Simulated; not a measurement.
# What HF and r²SCAN cost for CH6MgSi

CH6MgSi (SMILES C[SiH+][MgH2-]) has 9 atoms, and is taken here as neutral and with spin multiplicity 1. A run at the r²SCAN-D4/def2-SVP level (80 basis functions) needed 4.2 s, on 1 thread of an Intel Xeon at 2.5 GHz (Skylake/Cascade Lake). Every run below took under ten seconds.

Neighbour distances include: Mg–Si 2.64 Å, Si–C 1.92 Å, Si–H 1.51 Å, Mg–H 1.63 to 1.66 Å. Single points, run with an electronic-structure code. Hardware for each run: 1 thread of an Intel Xeon at 2.5 GHz (Skylake/Cascade Lake).

| Method | Basis | Energy (hartree) | Wall time | Notes |
| --- | --- | --- | --- | --- |
| r²SCAN-D4 | def2-SVP (80 functions) | −530.89461 | 4.2 s | no search from other starts |
| HF | STO-3G (29 functions) | −523.48058 | 0.46 s |  |

No ratio is drawn from the two times, since the runs differ in settings.

The r²SCAN-D4/def2-SVP run was launched with `dft run input.yaml --threads 1 --pin off --max-ram 2610MiB --events-out events.jsonl --progress --plain --runs-dir runs`.

Each time is the wall time of a single run on a host shared with other jobs, which makes it rough. The times of the program are those of a development build of December 2026. Unless noted, its times include a search for a lower state from other starts. Results belong to these settings; their convergence is not shown here.
